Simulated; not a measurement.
How long does PBE0 take for Al2H2SeO?

Al2H2SeO has 6 atoms, and is taken here as neutral and with spin multiplicity 3, which need not be its ground state. A run at the PBE0/def2-TZVPD level (201 basis functions) needed 92 s, on 2 threads of an Arm Neoverse V2.

Neighbour distances: Al–Se 2.36 Å, Al–Al 2.62 Å, Al–O 1.74 Å, Al–H 1.56 Å. Single point, computed with an electronic-structure code. Settings: def2-TZVPD (201 functions); unrestricted. PBE0 took 92 s on 2 threads of an Arm Neoverse V2. Result: energy −2962.30186 hartree.

Another geometry was used too. Neighbour distances: Al–Se 2.38 Å, Al–Al 2.65 Å, Al–O 1.70 Å, Al–H 1.51 Å. Single point, run with an electronic-structure code. Settings: def2-SVP (92 functions); unrestricted; no search from other starts. r²SCAN-D4 took 3.6 s on 2 threads of an Arm Neoverse V2. Result: energy −2962.24433 hartree.

The PBE0/def2-TZVPD run was launched with:
    dft run input.yaml --threads 2 --pin off --max-ram 4350MiB --events-out events.jsonl --progress --plain --runs-dir runs

Each time is the wall time of a single run on a shared host, where other jobs can slow it. The program was a development build of December 2026, and later builds may differ in speed. Unless noted, its times include a search for a lower state from other starts. Results belong to these settings; their convergence is not shown here.
